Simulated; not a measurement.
# The cost of calculations on K4O2

K4O2 has 6 atoms, and is taken here as neutral and with spin multiplicity 1. A run at the CCSD(T)/def2-SVP level (124 basis functions) needed 22 s, on 4 threads of an AMD EPYC 7B13 (Zen 3), building on an earlier run. Every run below took under a minute.

Neighbour distances: K–K 3.61 to 4.55 Å, K–O 2.41 to 2.50 Å, O–O 1.54 Å. Single points, computed with an electronic-structure code. Settings: no search from other starts; started from an earlier run. Each run used 4 threads of an AMD EPYC 7B13 (Zen 3).
- PBE-D4 (def2-TZVP, 194 functions; also forces): 3.7 s; energy −2549.20305 hartree, HOMO–LUMO gap 0.49 eV, dipole 8.89 D
- r²SCAN-D4 (def2-TZVP, 194 functions): 6.5 s; energy −2549.99601 hartree, HOMO–LUMO gap 0.90 eV
- BHLYP-D4 (def2-TZVP, 194 functions): 5.5 s; energy −2550.17186 hartree, HOMO–LUMO gap 1.72 eV
- LC-ωPBE (def2-TZVP, 194 functions): 4.5 s; energy −2549.53123 hartree, HOMO–LUMO gap 3.27 eV
- PBE0-D4 (def2-TZVP, 194 functions): 6.5 s; energy −2549.37200 hartree, HOMO–LUMO gap 1.24 eV
- CCSD(T) (def2-SVP, 124 functions; 22 frozen orbitals): 22 s; energy −2546.54009 hartree, correlation energy −0.65003 hartree

No ratio to PBE-D4/def2-TZVP is drawn for the higher levels, since the runs differ in settings.

The CCSD(T)/def2-SVP run was launched with `dft run in.yaml --threads 4 --pin off --events-out ev --progress --plain --max-ram 3916MiB`.

Each time is the wall time of a single run on a host shared with other jobs, which makes it rough. The times of the program are those of a development build of December 2026. The results hold for the settings shown, and need not be converged.
